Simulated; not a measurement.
# The cost of calculations on C2H4FIn

C2H4FIn (SMILES C[CH-][In+][F]) has 8 atoms, and is taken here as neutral and with spin multiplicity 3, which need not be its ground state. A run at the r²SCAN-D4/def2-SVP level (88 basis functions) finished in 6.3 s, on 1 thread of an Arm Neoverse V1. Every run below took under ten seconds.

Neighbour distances: In–F 2.06 Å, In–C 2.39 Å, C–C 1.46 Å, C–H 1.08 to 1.10 Å. Single points, computed with an electronic-structure code. Settings: unrestricted. Each one ran with 1 thread of an Arm Neoverse V1.
- r²SCAN-D4 (def2-SVP, 88 functions; no search from other starts; core potential): 6.3 s; energy −368.37464 hartree
- HF (STO-3G, 46 functions): 2.5 s; energy −5857.94877 hartree

No ratio is drawn from the two times, since the runs differ in settings.

The r²SCAN-D4/def2-SVP run was launched with `dft run input.yaml --threads 1 --pin off --max-ram 2610MiB --events-out events.jsonl --progress --plain --runs-dir runs`.

Each time is the wall time of a single run on a shared host, where other jobs can slow it. The program was a development build of December 2026, and later builds may differ in speed. Unless noted, its times include a search for a lower state from other starts. Results belong to these settings; their convergence is not shown here.
